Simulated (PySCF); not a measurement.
The cost of calculations on C4H13PSi2

C4H13PSi2 (SMILES C=CC[SiH](C)P[SiH3]) has 20 atoms, and is taken here as neutral and with spin multiplicity 1. An NMR calculation at the PBE0/pcSseg-1 level (205 basis functions) took 92 s in PySCF, on 1 thread of an Intel Xeon at 2.5 GHz.

Neighbour distances include: Si–P 2.26 to 2.27 Å, Si–C 1.88 to 1.90 Å, C–C 1.34 to 1.49 Å, P–H 1.43 Å. NMR calculations, run with PySCF 2.14.0 (with in-house routines). Settings: pcSseg-1 (205 functions); density fitting. Hardware for each run: 1 thread of an Intel Xeon at 2.5 GHz.

Method  Mean C shielding (ppm)  Mean H shielding (ppm)  HOMO–LUMO gap (eV)  Wall time  Notes
KT3     116.6                   28.42                   5.10                2.4 min
PBE0    113.1                   28.21                   7.07                92 s       continuum solvent, tetrahydrofuran

No ratio is drawn from the two times, since the runs differ in settings.

Each time is the wall time of a single run on a host shared with other jobs, which makes it rough. The results hold for the settings shown, and need not be converged.
